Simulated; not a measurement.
# Timings for CaAg2Te2: PBEsol and r²SCAN

The system is a crystal of composition CaAg2Te2. A relaxation of cell and atoms at the r²SCAN+rVV10 level (10 atoms, 4×4×4 k mesh) took 65 s, on 4 threads of an Arm Neoverse V1. Every run below took under five minutes.

Starting cell: 10 atoms, space group I4/mcm, edges of 7.287 Å, angles of 105.3°, 105.3° and 118.2°, 29.26 Å³ per atom. Relaxation of cell and atoms, computed with an electronic-structure code. Settings: plane waves to 500 eV with PAW; a 4×4×4 k mesh; no spin polarisation. r²SCAN+rVV10 took 65 s on 4 threads of an Arm Neoverse V1. Result: relaxed volume 30.02 Å³/atom, no gap.

Starting cell: 10 atoms, space group I4/mcm, edges of 7.389 Å, angles of 115.8°, 115.8° and 97.5°, 30.07 Å³ per atom. Relaxation of cell and atoms, run with an electronic-structure code. Further output: fields on a grid. Settings: plane waves to 420 eV with PAW; a 4×4×4 k mesh; no spin polarisation. PBEsol took 86 s on 4 threads of an Arm Neoverse V1. Result: relaxed volume 29.26 Å³/atom, no gap.

The r²SCAN+rVV10 run was launched with `dft run input.yaml --threads 4 --pin off --max-ram 4608MiB --backend cpu --events-out ev --progress --plain --runs-dir out`.

Times are wall-clock times, each measured once on a host shared with other jobs, which makes it rough. The program was a development build of December 2026, and later builds may differ in speed. The results hold for the settings shown, and need not be converged.
